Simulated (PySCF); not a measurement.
# How long does ωB97X take for PrNH3Cl3?

PrNH3Cl3 has 8 atoms, and is taken here as neutral and with spin multiplicity 1. A run at the ωB97X level (116 basis functions) needed 11 s in PySCF, on 2 threads of an Arm Neoverse V2, building on an earlier run. Every run below took under a minute.

Neighbour distances: Pr–Cl 2.59 Å, Pr–N 2.58 Å, N–H 1.02 Å. Single points with forces, run with PySCF 2.14.0. Settings: Pr lcecp-1-SVP with ECP48, Cl def2-SVP, N def2-SVP, H def2-SVP (116 functions); density fitting; 2 f electrons in the core, outside the multiplicity; started from an earlier run. Each run used 2 threads of an Arm Neoverse V2.
- revPBE: 8.3 s; energy −1469.63310 hartree, HOMO–LUMO gap 5.15 eV, dipole 4.90 D
- ωB97X: 11 s; energy −1469.85782 hartree, HOMO–LUMO gap 11.21 eV, dipole 4.92 D

No cost ratio is given, because of a start from an earlier run.

The ωB97X run was launched with `OMP_NUM_THREADS=2 python run.py`.

Times are wall-clock times, each measured once on a shared host, where other jobs can slow it. Results belong to these settings; their convergence is not shown here.
